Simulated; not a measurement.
# The cost of calculations on C10H22FeO4

C10H22FeO4 has 37 atoms, and is taken here as neutral and with spin multiplicity 1. A run at the HSE06-D4/def2-TZVP level (611 basis functions) needed 11 s, on one NVIDIA H100 GPU and 2 threads of an AMD EPYC 7R13 (Zen 3), building on an earlier run.

Neighbour distances: Fe–O 1.79 to 1.97 Å, C–O 1.41 to 1.43 Å, C–C 1.53 to 1.54 Å, C–H 1.10 to 1.11 Å. Single points, computed with an electronic-structure code. Settings: def2-TZVP (611 functions); no search from other starts; density fitting; started from an earlier run. Each run used one NVIDIA H100 GPU and 2 threads of an AMD EPYC 7R13 (Zen 3).

| Method | Energy (hartree) | HOMO–LUMO gap (eV) | Wall time |
| --- | --- | --- | --- |
| BLYP-D4 | −1959.07822 | 0.28 | 8.0 s |
| PBE-D4 | −1958.14568 | 0.12 | 8.5 s |
| r²SCAN-D4 | −1958.80914 | 1.00 | 8.5 s |
| HSE06-D4 | −1958.13685 | 3.65 | 11 s |
| LC-ωPBE | −1958.57927 | 9.58 | 16 s |
| PBE0-D4 | −1958.18396 | 4.47 | 9.5 s |

No ratio to PBE-D4 is drawn for the higher levels, because of a start from an earlier run.

The HSE06-D4 run was launched with `dft run in.yaml --threads 2 --pin off --events-out ev --progress --plain --max-ram 32768MiB --backend cuda --devices 0, --max-vram 18GiB`.

Each time is the wall time of a single run on a shared host, where other jobs can slow it. Other jobs may have used the GPU too. The times of the program are those of a development build of December 2026. The results hold for the settings shown, and need not be converged.
